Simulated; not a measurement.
# Timings for CH4GaInSi: PBE0, CCSD(T) and more

CH4GaInSi has 8 atoms, and is taken here as neutral and with spin multiplicity 1. A run at the CCSD(T)/def2-SVP level (110 basis functions) finished in 9.3 s, on 2 threads of an Intel Xeon Platinum 8375C (Ice Lake). Every run below took under ten seconds.

Neighbour distances include: In–C 2.22 Å, Ga–C 1.77 Å, Si–C 1.83 Å, Ga–H 1.54 Å. Single points, computed with an electronic-structure code. Settings: core potential. Each run used 2 threads of an Intel Xeon Platinum 8375C (Ice Lake).
- PBE0 (def2-TZVPD, 226 functions; also forces): 8.4 s; energy −2444.54386 hartree, HOMO–LUMO gap 4.13 eV, dipole 3.02 D
- MP2 (def2-TZVPP, 227 functions; 19 frozen orbitals): 6.0 s; energy −2442.35637 hartree, correlation energy −0.79887 hartree
- CCSD(T) (def2-SVP, 110 functions; 19 frozen orbitals): 9.3 s; energy −2441.73328 hartree, correlation energy −0.57637 hartree

No ratio to PBE0/def2-TZVPD is drawn for MP2/def2-TZVPP or CCSD(T)/def2-SVP, since the runs differ in settings.

The CCSD(T)/def2-SVP run was launched with `dft run input.yaml --threads 2 --pin off --max-ram 4350MiB --events-out events.jsonl --progress --plain --runs-dir runs`.

Each time is the wall time of a single run on a shared host, where other jobs can slow it. The program was a development build of December 2026, and later builds may differ in speed. Unless noted, its times include a search for a lower state from other starts. The results hold for the settings shown, and need not be converged.
